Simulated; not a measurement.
C9H7NO2RuS at 7 levels of theory: results, times and hardware

C9H7NO2RuS has 21 atoms, and is taken here as neutral and with spin multiplicity 3, which need not be its ground state. A run at the MP2/def2-SVP level (252 basis functions) needed 37 s, on 4 threads of an Arm Neoverse V1, building on an earlier run.

Neighbour distances include: Ru–S 2.77 Å, Ru–C 1.88 to 2.48 Å, C–S 1.66 Å, C–O 1.15 Å. Single points, run with an electronic-structure code. Settings: unrestricted; no search from other starts. Each one ran with 4 threads of an Arm Neoverse V1.

Method     Basis                     Energy (hartree)  Correlation energy (hartree)  Wall time  Notes
BLYP-D4    def2-SVP (252 functions)  −1044.82704       –                             15 s       core potential; started from an earlier run
PBE-D4     def2-SVP (252 functions)  −1044.21919       –                             15 s       core potential; started from an earlier run
B97M-V     def2-SVP (252 functions)  −1044.80238       –                             66 s       core potential; started from an earlier run
r²SCAN-D4  def2-SVP (252 functions)  −1044.69339       –                             37 s       core potential; started from an earlier run
HF         STO-3G (103 functions)    −5333.05617       –                             12 s
PBE0-D4    def2-SVP (252 functions)  −1044.19646       –                             26 s       core potential; started from an earlier run
MP2        def2-SVP (252 functions)  −1042.41382       −2.28595                      37 s       17 frozen orbitals; core potential; started from an earlier run

No ratio to PBE-D4/def2-SVP is drawn for the higher levels, because of a start from an earlier run. ⟨S²⟩ of the unrestricted determinant reaches 2.21, against 2.00 for a pure spin state.

The MP2/def2-SVP run was launched with:
    dft run in.yaml --threads 4 --pin off --events-out ev --progress --plain --max-ram 6963MiB

Each time is the wall time of a single run on a shared host, where other jobs can slow it. The times of the program are those of a development build of December 2026. Results belong to these settings; their convergence is not shown here.
